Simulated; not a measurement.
# How long does HSE06 take for Al5Sb5?

The system is a slab of composition Al5Sb5. A run at the HSE06 level (10 atoms, 4×4×1 k mesh) took 5.3 min, on 4 threads of an Intel Xeon at 2.3 GHz. Every run below took under ten minutes.

Cell: 10 atoms, edges of 6.158, 4.354 and 25.217 Å, angles of 90°. Single point, run with an electronic-structure code. Settings: plane waves to 420 eV with PAW (an earlier set); a 4×4×1 k mesh; no spin polarisation. HSE06 took 5.3 min on 4 threads of an Intel Xeon at 2.3 GHz. Result: gap 0.99 eV.

Another structure of this composition, at the start: 10 atoms, edges of 6.158, 4.354 and 24.709 Å, angles of 90°. Relaxation of the atoms, computed with an electronic-structure code. Settings: plane waves to 420 eV with PAW (an earlier set); a 4×6×1 k mesh; no spin polarisation. PBEsol took 2.5 min on 4 threads of an Intel Xeon at 2.3 GHz. Result: gap 0.44 eV.

The HSE06 run was launched with `dft run input.yaml --threads 4 --pin off --max-ram 7168MiB --backend cpu --events-out ev --progress --plain --runs-dir out`.

Times are wall-clock times, each measured once on a host shared with other jobs, which makes it rough. The program was a development build of December 2026, and later builds may differ in speed. Gaps lie between the cell's highest filled and lowest empty level on the k mesh. Results belong to these settings; their convergence is not shown here.
